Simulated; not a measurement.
# The cost of calculations on C4H6BBr

C4H6BBr (SMILES C#CBCCBr) has 12 atoms, and is taken here as neutral and with spin multiplicity 1. A run at the CCSD(T)/def2-SVP level (132 basis functions) needed 23 s, on 4 threads of an Arm Neoverse V1.

Neighbour distances include: C–Br 1.95 Å, C–C 1.22 to 1.51 Å, B–C 1.52 to 1.57 Å, C–H 1.08 to 1.11 Å. Single points, computed with an electronic-structure code. Each one ran with 4 threads of an Arm Neoverse V1.
- MP2 (def2-TZVPP, 287 functions; 14 frozen orbitals): 7.5 s; energy −2753.09035 hartree, correlation energy −1.01687 hartree
- CCSD(T) (def2-SVP, 132 functions; 14 frozen orbitals): 23 s; energy −2752.47780 hartree, correlation energy −0.91919 hartree

No cost ratio is given, since the runs differ in settings.

Another geometry was used too. Neighbour distances include: C–Br 1.96 Å, C–C 1.21 to 1.52 Å, B–C 1.50 to 1.58 Å, C–H 1.05 to 1.10 Å. Single point, run with an electronic-structure code. Settings: def2-SVP (132 functions); no search from other starts. r²SCAN-D4 took 1.8 s on 4 threads of an Arm Neoverse V1. Result: energy −2754.40172 hartree.

The CCSD(T)/def2-SVP run was launched with `dft run input.yaml --threads 4 --pin off --max-ram 7830MiB --events-out events.jsonl --progress --plain --runs-dir runs`.

Times are wall-clock times, each measured once on a host shared with other jobs, which makes it rough. The times of the program are those of a development build of December 2026. Unless noted, its times include a search for a lower state from other starts. Results belong to these settings; their convergence is not shown here.
